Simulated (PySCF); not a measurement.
# The cost of calculations on C6H11N

C6H11N (SMILES C=NCC(C)=CC) has 18 atoms, and is taken here as neutral and with spin multiplicity 1. An NMR calculation at the PBE0/ANO-RCC-VDZP level (153 basis functions) took 26 s in PySCF, on 1 thread of an Intel Xeon 6975P-C (Granite Rapids). Every run below took under a minute.

Neighbour distances: C–N 1.25 to 1.44 Å, C–C 1.33 to 1.51 Å, C–H 1.08 to 1.10 Å. NMR calculations, computed with PySCF 2.14.0 (with in-house routines). Settings: density fitting.

| Method | Basis | Mean C shielding (ppm) | Mean H shielding (ppm) | HOMO–LUMO gap (eV) | Wall time | Hardware | Notes |
| --- | --- | --- | --- | --- | --- | --- | --- |
| PBE0 | ANO-RCC-VDZP (153 functions) | 104.0 | 28.03 | 6.62 | 26 s | 1 thread, Intel Xeon 6975P-C (Granite Rapids) | continuum solvent, dichloromethane |
| WP04 | pcSseg-1 (174 functions) | 85.6 | 28.44 | 5.54 | 15 s | 1 thread, AMD EPYC 9R45 (Zen 5) | continuum solvent, cyclohexane |

No cost ratio is given, since the runs differ in hardware and settings.

Times are wall-clock times, each measured once on a host shared with other jobs, which makes it rough. Results belong to these settings; their convergence is not shown here.
